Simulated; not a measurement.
What PBE and CCSD(T) cost for C3H13AlOSi

C3H13AlOSi has 19 atoms, and is taken here as neutral and with spin multiplicity 1. A run at the CCSD(T)/def2-TZVPP level finished in 4.7 min, on 8 threads of an Intel Xeon 6975P-C (Granite Rapids).

Neighbour distances include: Si–O 1.68 Å, Al–O 1.91 Å, Al–C 1.96 to 2.12 Å, Si–H 1.49 Å. The geometry comes from a search for a transition state. Single points, computed with an electronic-structure code. Settings: def2-TZVPP. Each one ran with 8 threads of an Intel Xeon 6975P-C (Granite Rapids).

Method     Energy (hartree)  Dipole (D)  Wall time  Notes
PBE-D4     −728.89721        1.45        1.7 s      also forces
r²SCAN-D4  −729.27722        1.51        2.7 s      also forces
B3LYP-D4   −729.52252        1.57        3.5 s      also forces
PBE0-D4    −728.97552        1.54        3.5 s      also forces
ωB97M-V    −729.28580        1.61        6.9 s      also forces
B2PLYP     −729.02824        –           4.0 s
MP2        −728.04772        –           3.2 s
CCSD(T)    −728.15830        –           4.7 min

At the same numerical settings on the same kind of machine, r²SCAN-D4 took about 1.6 times as long as PBE-D4, and ωB97M-V about 4.0 times. No ratio to PBE-D4 is drawn for B2PLYP, MP2 or CCSD(T), since the runs differ in settings.

The CCSD(T) run was launched with:
    dft run input.yaml --threads 8 --pin off --max-ram 18432MiB --backend cpu --events-out ev --progress --plain --runs-dir out

Each time is the wall time of a single run on a host shared with other jobs, which makes it rough. The times of the program are those of a development build of December 2026. Unless noted, its times include a search for a lower state from other starts. Results belong to these settings; their convergence is not shown here.
